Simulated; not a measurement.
# What PBE and MP2 cost for VH12O6

VH12O6 has 19 atoms, and is taken here with a charge of +2 and with spin multiplicity 2. A run at the MP2/def2-TZVP level (303 basis functions) needed 24 s, on 4 threads of an Intel Xeon 6975P-C (Granite Rapids), building on an earlier run. Every run below took under a minute.

Neighbour distances: V–O 2.13 Å, O–H 0.98 Å. Single points, run with an electronic-structure code. Settings: unrestricted; no search from other starts; started from an earlier run. Hardware for each run: 4 threads of an Intel Xeon 6975P-C (Granite Rapids).

| Method | Basis | Energy (hartree) | Correlation energy (hartree) | Wall time | Notes |
| --- | --- | --- | --- | --- | --- |
| PBE-D4 | def2-TZVP (303 functions) | −1401.62755 | – | 11 s |  |
| r²SCAN-D4 | def2-TZVP (303 functions) | −1402.09689 | – | 19 s |  |
| HF | STO-3G (60 functions) | −1382.94047 | – | 0.95 s |  |
| BHLYP-D4 | def2-TZVP (303 functions) | −1402.11648 | – | 43 s |  |
| HSE06-D4 | def2-TZVP (303 functions) | −1401.63363 | – | 24 s |  |
| PBE0-D4 | def2-TZVP (303 functions) | −1401.66364 | – | 23 s |  |
| MP2 | def2-TZVP (303 functions) | −1400.73419 | −1.80662 | 24 s | 11 frozen orbitals |

No ratio to PBE-D4/def2-TZVP is drawn for the higher levels, because of a start from an earlier run. ⟨S²⟩ of the unrestricted determinant reaches 1.75, against 0.75 for a pure spin state.

The MP2/def2-TZVP run was launched with `dft run in.yaml --threads 4 --pin off --events-out ev --progress --plain --max-ram 9574MiB`.

Each time is the wall time of a single run on a host shared with other jobs, which makes it rough. The times of the program are those of a development build of December 2026. Results belong to these settings; their convergence is not shown here.
